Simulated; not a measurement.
AlB2NH6: results and run times by method

AlB2NH6 has 10 atoms, and is taken here as neutral and with spin multiplicity 1. A run at the CCSD(T)/def2-TZVPP level (219 basis functions) finished in 52 s, on 2 threads of an Intel Xeon Platinum 8259CL (Cascade Lake). Every run below took under a minute.

Neighbour distances include: Al–B 2.11 to 2.50 Å, B–N 1.36 Å, B–B 1.54 Å, Al–H 1.59 to 1.60 Å. Single points, computed with an electronic-structure code. Settings: def2-TZVPP (219 functions). Each one ran with 2 threads of an Intel Xeon Platinum 8259CL (Cascade Lake).

Method     Energy (hartree)  Correlation energy (hartree)  HOMO–LUMO gap (eV)  Wall time  Notes
PBE-D4     −350.23314        –                             –                   2.6 s
r²SCAN-D4  −350.43028        –                             –                   4.3 s
B3LYP-D4   −350.57326        –                             –                   3.3 s
PBE0-D4    −350.27373        –                             5.22                3.5 s
ωB97M-V    −350.44539        –                             –                   9.5 s
CCSD(T)    −349.83211        −0.57990                      –                   52 s       8 frozen orbitals

With matching settings and hardware, r²SCAN-D4 took about 1.7 times as long as PBE-D4, ωB97M-V about 3.6 times and CCSD(T) about 20 times.

The CCSD(T) run was launched with:
    dft run in.yaml --threads 2 --pin off --events-out ev --progress --plain --max-ram 4352MiB

Each time is the wall time of a single run on a shared host, where other jobs can slow it. The times of the program are those of a development build of December 2026. Unless noted, its times include a search for a lower state from other starts. The results hold for the settings shown, and need not be converged.
